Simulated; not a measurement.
# In2As3 at 6 levels of theory: results, times and hardware

In2As3 has 5 atoms, and is taken here as neutral and with spin multiplicity 2. A run at the MP2/def2-TZVP level (244 basis functions) took 25 s, on 4 threads of an Arm Neoverse V2, building on an earlier run. Every run below took under a minute.

Neighbour distances: In–As 2.78 to 3.23 Å, As–As 2.30 to 2.39 Å. Single points, computed with an electronic-structure code. Settings: def2-TZVP (244 functions); unrestricted; no search from other starts; core potential; started from an earlier run. Each run used 4 threads of an Arm Neoverse V2.
- PBE-D4 (also forces): 8.0 s; energy −7087.05415 hartree, dipole 2.30 D
- r²SCAN-D4: 18 s; energy −7088.14420 hartree
- HF: 21 s; energy −7081.12533 hartree
- PBE0-D4: 16 s; energy −7087.22174 hartree
- r²SCAN0-D4: 29 s; energy −7088.02752 hartree
- MP2 (35 frozen orbitals): 25 s; energy −7082.43442 hartree, correlation energy −1.30909 hartree

No ratio to PBE-D4 is drawn for the higher levels, since the runs differ in settings. ⟨S²⟩ of the unrestricted determinant reaches 1.34, against 0.75 for a pure spin state.

The MP2 run was launched with `dft run in.yaml --threads 4 --pin off --events-out ev --progress --plain --max-ram 8704MiB`.

Each time is the wall time of a single run on a shared host, where other jobs can slow it. The times of the program are those of a development build of December 2026. Results belong to these settings; their convergence is not shown here.
